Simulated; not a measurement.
Ga2SnSe at 2 levels of theory: results, times and hardware

The system is a crystal of composition Ga2SnSe. A run at the r²SCAN level (8 atoms, 8×8×8 k mesh) finished in 2.4 min, on 1 thread of an Intel Xeon at 2.7 GHz.

Cell: 8 atoms, space group I-42d, edges of 7.480 Å, angles of 132.1°, 132.1° and 70°, 28.20 Å³ per atom. Single points, run with an electronic-structure code. Settings: an 8×8×8 k mesh; no spin polarisation. Each one ran with 1 thread of an Intel Xeon at 2.7 GHz.

Method  Basis        Gap (eV)  Pressure (GPa)  Largest force (eV/Å)  Wall time  Notes
PBE     PAW, 420 eV  none      –               –                     3.8 min    started from an earlier run; also bands on a path
r²SCAN  PAW, 500 eV  0.06      −2.1            0.076                 2.4 min    also forces and stress

No cost ratio is given, since the runs differ in settings.

The r²SCAN run was launched with:
    dft run input.yaml --threads 1 --pin off --max-ram 2560MiB --backend cpu --events-out ev --progress --plain --runs-dir out

Times are wall-clock times, each measured once on a host shared with other jobs, which makes it rough. The times of the program are those of a development build of December 2026. Gaps are read on the k mesh, which can miss the band edges. The results hold for the settings shown, and need not be converged.
